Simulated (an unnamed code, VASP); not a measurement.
# What r²SCAN cost for PtGeTe

The system is a crystal of composition PtGeTe. A relaxation of cell and atoms at the r²SCAN+rVV10 level (6 atoms, 6×6×4 k mesh) needed 3.5 h in VASP, with 1 MPI rank on an Intel Xeon (Emerald Rapids).

Starting cell: 6 atoms, space group Pmmn, edges of 3.974, 3.812 and 9.044 Å, angles of 90°, 22.84 Å³ per atom. Relaxation of cell and atoms, run with VASP 6.6.1. Settings: plane waves to 550 eV with PAW (Ge_d, Pt, Te); a 6×6×4 k mesh; no spin polarisation. r²SCAN+rVV10 took 3.5 h with 1 MPI rank on an Intel Xeon (Emerald Rapids). Result: relaxed volume 23.61 Å³/atom, no gap.

The time of r²SCAN+rVV10 includes a first relaxation with PBE, which took 39 min.

Starting cell: 6 atoms, space group Pmmn, edges of 3.501, 4.033 and 8.832 Å, angles of 90°, 20.78 Å³ per atom. Relaxation of cell and atoms, run with the unnamed code. Settings: plane waves to 420 eV with PAW; a 6×6×4 k mesh; no spin polarisation; PBEsol. Result: relaxed volume 22.84 Å³/atom, no gap.

Each step of the r²SCAN+rVV10 run was launched with `mpirun -np 1 vasp_std > vasp.out`.

Times are wall-clock times, each measured once on a host shared with other jobs, which makes it rough. The unnamed code was a development build of December 2026. The results hold for the settings shown, and need not be converged.
